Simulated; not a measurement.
Timings for C3H3BrN2O: HF and r²SCAN

C3H3BrN2O (SMILES Nc1cnoc1Br) has 10 atoms, and is taken here as neutral and with spin multiplicity 1. A run at the r²SCAN-D4/def2-SVP level (131 basis functions) needed 2.3 s, on 4 threads of an Arm Neoverse V1.

Neighbour distances include: C–Br 1.86 Å, N–O 1.34 Å, C–O 1.35 Å, C–N 1.30 to 1.37 Å. Single points, computed with an electronic-structure code. Hardware for each run: 4 threads of an Arm Neoverse V1.

Method     Basis                     Energy (hartree)  Wall time  Notes
r²SCAN-D4  def2-SVP (131 functions)  −2874.23742       2.3 s      no search from other starts
HF         STO-3G (51 functions)     −2839.89396       0.24 s

No ratio is drawn from the two times, since the runs differ in settings.

The r²SCAN-D4/def2-SVP run was launched with:
    dft run input.yaml --threads 4 --pin off --max-ram 7830MiB --events-out events.jsonl --progress --plain --runs-dir runs

Times are wall-clock times, each measured once on a host shared with other jobs, which makes it rough. The program was a development build of December 2026, and later builds may differ in speed. Unless noted, its times include a search for a lower state from other starts. The results hold for the settings shown, and need not be converged.
